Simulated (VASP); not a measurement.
# How long does r²SCAN take for Ti4Mo4C4?

The system is an interface cell of composition Ti4Mo4C4. A run at the r²SCAN+rVV10 level (12 atoms, 9×9×1 k mesh) needed 55 min in VASP, with 1 MPI rank on an AMD EPYC (Zen 4).

Cell: 12 atoms, edges of 3.064, 3.064 and 25.657 Å, angles of 90°. Single point with forces, stress and fields on a grid, run with VASP 6.6.1. Settings: plane waves to 520 eV with PAW (C, Mo_sv, Ti_sv); a 16×16×1 k mesh; no spin polarisation. PBE took 27 min with 1 MPI rank on an Intel Xeon (Emerald Rapids). Result: no gap, largest force 1.338 eV/Å.

The forces show that the atoms are well away from equilibrium.

Another structure of this composition: 12 atoms, edges of 3.056, 3.056 and 26.414 Å, angles of 90°. Single point with forces, stress and fields on a grid, run with VASP 6.6.1. Settings: plane waves to 580 eV with PAW (C, Mo_sv, Ti_sv); a 9×9×1 k mesh; no spin polarisation. r²SCAN+rVV10 took 55 min with 1 MPI rank on an AMD EPYC (Zen 4). Result: no gap, largest force 1.189 eV/Å.

The forces show that the atoms are well away from equilibrium. The time of r²SCAN+rVV10 includes a first step with PBE, which took 14 min.

Each step of the r²SCAN+rVV10 run was launched with `mpirun -np 1 vasp_std > vasp.out`.

Times are wall-clock times, each measured once on a host shared with other jobs, which makes it rough. The results hold for the settings shown, and need not be converged.
